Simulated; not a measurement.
# How long does r²SCAN take for C3H3FO2Zn?

C3H3FO2Zn has 10 atoms, and is taken here as neutral and with spin multiplicity 1. A run at the r²SCAN-D4/def2-SVP level (130 basis functions) needed 3.6 s, on 2 threads of an Arm Neoverse V1. Every run below took under ten seconds.

Neighbour distances include: Zn–C 2.16 Å, C–F 1.37 Å, C–O 1.33 to 1.42 Å, C–C 1.53 Å. Single points, run with an electronic-structure code. Hardware for each run: 2 threads of an Arm Neoverse V1.

| Method | Basis | Energy (hartree) | HOMO–LUMO gap (eV) | Wall time | Notes |
| --- | --- | --- | --- | --- | --- |
| r²SCAN-D4 | def2-SVP (130 functions) | −2144.98465 | 2.24 | 3.6 s | no search from other starts |
| HF | STO-3G (51 functions) | −2116.84878 | – | 2.0 s |  |

No ratio is drawn from the two times, since the runs differ in settings.

The r²SCAN-D4/def2-SVP run was launched with `dft run input.yaml --threads 2 --pin off --max-ram 6090MiB --events-out events.jsonl --progress --plain --runs-dir runs`.

Each time is the wall time of a single run on a shared host, where other jobs can slow it. The program was a development build of December 2026, and later builds may differ in speed. Unless noted, its times include a search for a lower state from other starts. Results belong to these settings; their convergence is not shown here.
